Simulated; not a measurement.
# Timings for AlH2F: PBE, CCSD(T) and more

AlH2F has 4 atoms, and is taken here with a charge of +1 and with spin multiplicity 2. A run at the CCSD(T)/def2-QZVPP level (187 basis functions) needed 2.2 min, on 4 threads of an Arm Neoverse N1. Every run below took under five minutes.

Neighbour distances: Al–F 1.67 Å. No bond of normal length joins AlF, H and H, which come within 1.93 Å. Single points, run with an electronic-structure code.

| Method | Basis | Energy (hartree) | Correlation energy (hartree) | Wall time | Hardware | Notes |
| --- | --- | --- | --- | --- | --- | --- |
| PBE | cc-pVDZ (42 functions) | −342.82958 | – | 0.87 s | 1 thread, Arm Neoverse V2 | unrestricted |
| B97M-V | cc-pVDZ (42 functions) | −342.96298 | – | 4.5 s | 1 thread, Arm Neoverse V2 | unrestricted |
| r²SCAN | cc-pVDZ (42 functions) | −342.99217 | – | 2.0 s | 1 thread, Arm Neoverse V2 | unrestricted |
| HF | cc-pVDZ (42 functions) | −342.13164 | – | 0.66 s | 1 thread, Arm Neoverse V2 | unrestricted |
| B3LYP | cc-pVDZ (42 functions) | −343.08052 | – | 1.1 s | 1 thread, Arm Neoverse V2 | unrestricted |
| PBE0 | cc-pVDZ (42 functions) | −342.84290 | – | 1.1 s | 1 thread, Arm Neoverse V2 | unrestricted |
| ωB97M-V | cc-pVDZ (42 functions) | −343.00393 | – | 5.0 s | 1 thread, Arm Neoverse V2 | unrestricted |
| B2PLYP | cc-pVDZ (42 functions) | −342.86007 | – | 1.9 s | 1 thread, Arm Neoverse V2 | 6 frozen orbitals; unrestricted |
| MP2 | cc-pVDZ (42 functions) | −342.36494 | −0.28092 | 0.21 s | 1 thread, Arm Neoverse V2 | no frozen orbitals; restricted open-shell; no search from other starts |
| RPA@PBE | cc-pVDZ (42 functions) | −342.51113 | −0.42724 | 1.2 s | 1 thread, Arm Neoverse V2 | 6 frozen orbitals; unrestricted |
| CCSD(T) | cc-pVDZ (42 functions) | −342.39469 | −0.26305 | 11 s | 1 thread, Arm Neoverse V2 | no frozen orbitals; unrestricted |
| CCSD(T) | def2-TZVPP (101 functions) | −342.52181 | −0.33094 | 8.5 s | 1 × NVIDIA H100 + 2 threads, AMD EPYC 7R13 (Zen 3) | 6 frozen orbitals; unrestricted |
| CCSD(T) | def2-QZVPP (187 functions) | −342.56237 | −0.35888 | 2.2 min | 4 threads, Arm Neoverse N1 | 6 frozen orbitals; unrestricted |
| CCSDT(Q) | cc-pVDZ (42 functions) | −342.38977 | −0.25813 | 21 s | 1 thread, Arm Neoverse V2 | 6 frozen orbitals; unrestricted |

No ratio to PBE/cc-pVDZ is drawn for the higher levels, because of different hardware or settings or searches for a lower state. ⟨S²⟩ of the unrestricted determinant reaches 1.28, against 0.75 for a pure spin state. The T1 diagnostic reaches 0.072, so coupled cluster is less dependable here than usual.

The CCSD(T)/def2-QZVPP run was launched with `dft run in.yaml --threads 4 --pin off --events-out ev --progress --plain --max-ram 9574MiB`.

Times are wall-clock times, each measured once on a shared host, where other jobs can slow it. Other jobs may have used the GPU too. The times of the program are those of a development build of December 2026. Unless noted, its times include a search for a lower state from other starts. Results belong to these settings; their convergence is not shown here.
